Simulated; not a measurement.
# Timings for C10H8CrO4: PBE, PBE0 and more

C10H8CrO4 has 23 atoms, and is taken here with a charge of +1 and with spin multiplicity 2. A run at the PBE0-D4/def2-SVP level (267 basis functions) needed 85 s, on 4 threads of an Arm Neoverse N1. Every run below took under five minutes.

Neighbour distances: Cr–C 1.83 to 2.27 Å, C–O 1.17 to 1.42 Å, C–C 1.42 to 1.43 Å, C–H 1.10 to 1.11 Å. Single points, run with an electronic-structure code. Settings: def2-SVP (267 functions); unrestricted; no search from other starts. Each one ran with 4 threads of an Arm Neoverse N1.

| Method | Energy (hartree) | Wall time | Notes |
| --- | --- | --- | --- |
| PBE-D4 | −1729.46497 | 40 s | started from an earlier run |
| r²SCAN-D4 | −1730.04622 | 2.7 min | started from an earlier run |
| PBE0-D4 | −1729.43402 | 85 s |  |

No ratio to PBE-D4 is drawn for r²SCAN-D4 or PBE0-D4, because of different settings or a start from an earlier run.

The PBE0-D4 run was launched with `dft run in.yaml --threads 4 --pin off --events-out ev --progress --plain --max-ram 9574MiB`.

Times are wall-clock times, each measured once on a host shared with other jobs, which makes it rough. The program was a development build of December 2026, and later builds may differ in speed. Results belong to these settings; their convergence is not shown here.
